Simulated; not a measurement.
Ge2HClF at 2 levels of theory: results, times and hardware

Ge2HClF has 5 atoms, and is taken here as neutral and with spin multiplicity 2. A run at the CCSD(T)/def2-SVP level (101 basis functions) finished in 28 s, on 2 threads of an AMD EPYC 7R43 (Zen 3). Every run below took under a minute.

Neighbour distances: Ge–Ge 2.62 Å, Ge–Cl 2.23 Å, Ge–F 1.77 Å, Ge–H 1.81 to 1.85 Å. Single points, run with an electronic-structure code. Settings: unrestricted. Each run used 2 threads of an AMD EPYC 7R43 (Zen 3).

Method   Basis                       Energy (hartree)  Correlation energy (hartree)  Wall time  Notes
MP2      def2-TZVPP (183 functions)  −4711.25725       −0.89579                      7.5 s      24 frozen orbitals
CCSD(T)  def2-SVP (101 functions)    −4710.31172       −0.77312                      28 s       24 frozen orbitals

No ratio is drawn from the two times, since the runs differ in settings.

The CCSD(T)/def2-SVP run was launched with:
    dft run input.yaml --threads 2 --pin off --max-ram 4350MiB --events-out events.jsonl --progress --plain --runs-dir runs

Times are wall-clock times, each measured once on a shared host, where other jobs can slow it. The program was a development build of December 2026, and later builds may differ in speed. Unless noted, its times include a search for a lower state from other starts. Results belong to these settings; their convergence is not shown here.
